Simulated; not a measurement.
# The cost of calculations on BSi33NH46

BSi33NH46 has 81 atoms, and is taken here with a charge of −1 and with spin multiplicity 2. A run at the PBE0-D4/def2-TZVP level (1559 basis functions) finished in 41 s, on one NVIDIA H100 GPU and 11 threads of an AMD EPYC 7R13 (Zen 3). Every run below took under a minute.

Neighbour distances include: Si–Si 2.35 to 2.37 Å, Si–N 1.90 Å, B–Si 2.04 to 2.05 Å, B–N 1.63 Å. Single points, computed with an electronic-structure code. Settings: def2-TZVP (1559 functions); unrestricted; no search from other starts; density fitting. Hardware for each run: one NVIDIA H100 GPU and 11 threads of an AMD EPYC 7R13 (Zen 3).

| Method | Energy (hartree) | Wall time | Notes |
| --- | --- | --- | --- |
| LDA | −9622.28547 | 24 s | started from an earlier run |
| PBE-D4 | −9656.50282 | 23 s | started from an earlier run |
| PBE0-D4 | −9657.44760 | 41 s |  |

No ratio to PBE-D4 is drawn for PBE0-D4, since the runs differ in settings.

The PBE0-D4 run was launched with `dft run in.yaml --threads 11 --pin off --events-out ev --progress --plain --max-ram 174080MiB --backend cuda --devices 0, --max-vram 75GiB`.

Each time is the wall time of a single run on a shared host, where other jobs can slow it. The times of the program are those of a development build of December 2026. The results hold for the settings shown, and need not be converged.
